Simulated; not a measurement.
Timings for Sn36Se35F: PBE, HSE06 and more

The system is a supercell of composition Sn36Se35F. A run at the HSE06 level (72 atoms, 1×1×1 shifted k mesh) took 2.8 min, on one NVIDIA H100 GPU and 4 threads of an AMD EPYC 7R13 (Zen 3), building on an earlier run.

Cell: 72 atoms, edges of 11.812, 12.624 and 13.676 Å, angles of 90°, 28.32 Å³ per atom. Single points with forces, run with an electronic-structure code. Settings: spin-polarised; total moment held. Each one ran with one NVIDIA H100 GPU and 4 threads of an AMD EPYC 7R13 (Zen 3).

Method  Basis                         k mesh         Gap (eV)  Largest force (eV/Å)  Net moment (μB)  Wall time  Notes
PBE     PAW (an earlier set), 420 eV  2×2×2 shifted  none      0.124                 1.00             55 s       started from an earlier run; also populations, field gradients and analysis of states
r²SCAN  PAW (an earlier set), 500 eV  1×1×1 shifted  0.17      0.333                 1.00             15 s
HSE06   PAW (an earlier set), 420 eV  1×1×1 shifted  0.29      0.290                 1.00             2.8 min    started from an earlier run; also populations, field gradients and analysis of states

No ratio to PBE is drawn for r²SCAN or HSE06, since the runs differ in settings. At one k point in this cell, the results of HSE06 may be off.

Each time is the wall time of a single run on a host shared with other jobs, which makes it rough. Other jobs may have used the GPU too. The times of the program are those of a development build of December 2026. With spin, its times can include a search for a lower state. Gaps lie between the cell's highest filled and lowest empty level on the k mesh. The results hold for the settings shown, and need not be converged.
